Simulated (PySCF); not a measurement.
# C6H7ClO2 at 2 levels of theory: results, times and hardware

C6H7ClO2 (SMILES O=C1C=COCC1CCl) has 16 atoms, and is taken here as neutral and with spin multiplicity 1. An NMR calculation at the CAM-B3LYP/pcSseg-1 level (195 basis functions) needed 70 s in PySCF, on 1 thread of an Intel Xeon Platinum 8259CL (Cascade Lake). Every run below took under five minutes.

Neighbour distances: C–Cl 1.78 Å, C–O 1.21 to 1.42 Å, C–C 1.34 to 1.54 Å, C–H 1.08 to 1.10 Å. NMR calculations, run with PySCF 2.14.0 (with in-house routines). Settings: pcSseg-1 (195 functions); density fitting. Hardware for each run: 1 thread of an Intel Xeon Platinum 8259CL (Cascade Lake).

| Method | Mean C shielding (ppm) | Mean H shielding (ppm) | HOMO–LUMO gap (eV) | Wall time | Notes |
| --- | --- | --- | --- | --- | --- |
| CAM-B3LYP | 75.4 | 27.21 | 8.39 | 70 s | also field gradients and fields on a grid |
| X3LYP | 72.2 | 27.00 | 5.64 | 42 s | continuum solvent, acetonitrile |

No cost ratio is given, since the runs differ in settings.

Each time is the wall time of a single run on a shared host, where other jobs can slow it. Results belong to these settings; their convergence is not shown here.
